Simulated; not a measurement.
# What PBE and CCSD(T) cost for C2H8N2Si

C2H8N2Si (SMILES NC(N)=C[SiH3]) has 13 atoms, and is taken here as neutral and with spin multiplicity 1. A run at the CCSD(T)/def2-TZVPP level (278 basis functions) took 4.1 min, on 4 threads of an Arm Neoverse V1. Every run below took under five minutes.

Neighbour distances include: Si–C 1.83 Å, C–N 1.38 Å, C–C 1.35 Å, Si–H 1.49 to 1.50 Å. Single points, computed with an electronic-structure code. Each run used 4 threads of an Arm Neoverse V1.

| Method | Basis | Energy (hartree) | Correlation energy (hartree) | HOMO–LUMO gap (eV) | Dipole (D) | Wall time | Notes |
| --- | --- | --- | --- | --- | --- | --- | --- |
| PBE-D4 | def2-TZVPP (278 functions) | −479.71650 | – | 4.55 | 2.73 | 3.3 s | also forces |
| r²SCAN-D4 | def2-TZVPP (278 functions) | −479.96562 | – | 5.04 | 2.79 | 6.0 s | also forces |
| B3LYP-D4 | def2-TZVPP (278 functions) | −480.14465 | – | 6.10 | 2.64 | 5.5 s | also forces |
| PBE0-D4 | def2-TZVPP (278 functions) | −479.76107 | – | 6.57 | – | 3.3 s |  |
| ωB97X-V | def2-TZVPP (278 functions) | −479.99480 | – | 10.78 | – | 9.0 s |  |
| B2PLYP | def2-TZVPP (278 functions) | −479.81589 | – | – | – | 7.0 s | 9 frozen orbitals |
| MP2 | def2-QZVPP (538 functions) | −479.25752 | −0.93743 | – | – | 31 s | 9 frozen orbitals |
| CCSD(T) | def2-TZVPP (278 functions) | −479.26232 | −0.96017 | – | – | 4.1 min | 9 frozen orbitals |

On like hardware and at like settings, r²SCAN-D4/def2-TZVPP took about 1.8 times as long as PBE-D4/def2-TZVPP, and B3LYP-D4/def2-TZVPP about 1.7 times. No ratio to PBE-D4/def2-TZVPP is drawn for the other higher levels, since the runs differ in settings.

The CCSD(T)/def2-TZVPP run was launched with `dft run in.yaml --threads 4 --pin off --events-out ev --progress --plain --max-ram 10444MiB`.

Times are wall-clock times, each measured once on a shared host, where other jobs can slow it. The program was a development build of December 2026, and later builds may differ in speed. Unless noted, its times include a search for a lower state from other starts. The results hold for the settings shown, and need not be converged.
